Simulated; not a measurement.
# Ga3N3H12: results and run times by method

Ga3N3H12 has 18 atoms, and is taken here as neutral and with spin multiplicity 3, which need not be its ground state. A run at the PBE0-D4/def2-TZVP level (309 basis functions) needed 5.5 s, on one NVIDIA H100 GPU and 2 threads of an AMD EPYC 7R13 (Zen 3). Every run below took under ten seconds.

Neighbour distances: Ga–N 2.02 Å, Ga–H 1.58 Å, N–H 1.02 Å. Single points, computed with an electronic-structure code. Settings: def2-TZVP (309 functions); unrestricted; no search from other starts. Hardware for each run: one NVIDIA H100 GPU and 2 threads of an AMD EPYC 7R13 (Zen 3).
- PBE-D4 (started from an earlier run): 3.3 s; energy −5944.94503 hartree
- r²SCAN-D4 (started from an earlier run): 4.8 s; energy −5945.89891 hartree
- PBE0-D4: 5.5 s; energy −5945.05841 hartree

No ratio to PBE-D4 is drawn for r²SCAN-D4 or PBE0-D4, because of different settings or a start from an earlier run.

The PBE0-D4 run was launched with `dft run in.yaml --threads 2 --pin off --events-out ev --progress --plain --max-ram 22528MiB --backend cuda --devices 0, --max-vram 18GiB`.

Times are wall-clock times, each measured once on a host shared with other jobs, which makes it rough. Other jobs may have used the GPU too. The program was a development build of December 2026, and later builds may differ in speed. The results hold for the settings shown, and need not be converged.
